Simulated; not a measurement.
Timings for C4H7NSi: r²SCAN and PBE0

C4H7NSi (SMILES N#CC1([SiH3])CC1) has 13 atoms, and is taken here as neutral and with spin multiplicity 3, which need not be its ground state. A run at the PBE0/def2-SVPD level (180 basis functions) took 71 s, on 2 threads of an Intel Xeon Platinum 8375C (Ice Lake). Every run below took under five minutes.

Neighbour distances include: Si–C 1.90 Å, C–N 1.17 Å, C–C 1.44 to 1.54 Å, Si–H 1.50 to 1.51 Å. Single point, run with an electronic-structure code. Settings: def2-SVPD (180 functions); unrestricted. PBE0 took 71 s on 2 threads of an Intel Xeon Platinum 8375C (Ice Lake). Result: energy −500.00035 hartree.

Another geometry was used too. Neighbour distances include: Si–C 1.90 Å, C–N 1.15 Å, C–C 1.41 to 1.51 Å, Si–H 1.46 Å. Single point, run with an electronic-structure code. Settings: def2-SVP (123 functions); unrestricted; no search from other starts. r²SCAN-D4 took 11 s on 2 threads of an Intel Xeon Platinum 8375C (Ice Lake). Result: energy −500.19562 hartree.

The PBE0/def2-SVPD run was launched with:
    dft run input.yaml --threads 2 --pin off --max-ram 5220MiB --events-out events.jsonl --progress --plain --runs-dir runs

Times are wall-clock times, each measured once on a host shared with other jobs, which makes it rough. The program was a development build of December 2026, and later builds may differ in speed. Unless noted, its times include a search for a lower state from other starts. The results hold for the settings shown, and need not be converged.
